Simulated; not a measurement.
# Timings for CH4AlClZn: PBE0, CCSD(T) and more

CH4AlClZn (SMILES [Cl][AlH][CH2][ZnH]) has 8 atoms, and is taken here as neutral and with spin multiplicity 1. A run at the CCSD(T)/def2-SVP level (101 basis functions) needed 28 s, on 1 thread of an Intel Xeon at 2.5 GHz (Skylake/Cascade Lake). Every run below took under a minute.

Neighbour distances include: Zn–C 1.91 Å, Al–Cl 2.13 Å, Al–C 1.92 Å, Zn–H 1.54 Å. Single points, run with an electronic-structure code. Hardware for each run: 1 thread of an Intel Xeon at 2.5 GHz (Skylake/Cascade Lake).
- PBE0 (def2-TZVPD, 213 functions; also forces): 29 s; energy −2522.06522 hartree, HOMO–LUMO gap 6.40 eV, dipole 2.35 D
- MP2 (def2-TZVPP, 235 functions; 16 frozen orbitals): 19 s; energy −2520.79943 hartree, correlation energy −1.29063 hartree
- CCSD(T) (def2-SVP, 101 functions; 16 frozen orbitals): 28 s; energy −2519.72748 hartree, correlation energy −0.74825 hartree

No ratio to PBE0/def2-TZVPD is drawn for MP2/def2-TZVPP or CCSD(T)/def2-SVP, since the runs differ in settings.

The CCSD(T)/def2-SVP run was launched with `dft run input.yaml --threads 1 --pin off --max-ram 2610MiB --events-out events.jsonl --progress --plain --runs-dir runs`.

Times are wall-clock times, each measured once on a shared host, where other jobs can slow it. The times of the program are those of a development build of December 2026. Unless noted, its times include a search for a lower state from other starts. Results belong to these settings; their convergence is not shown here.
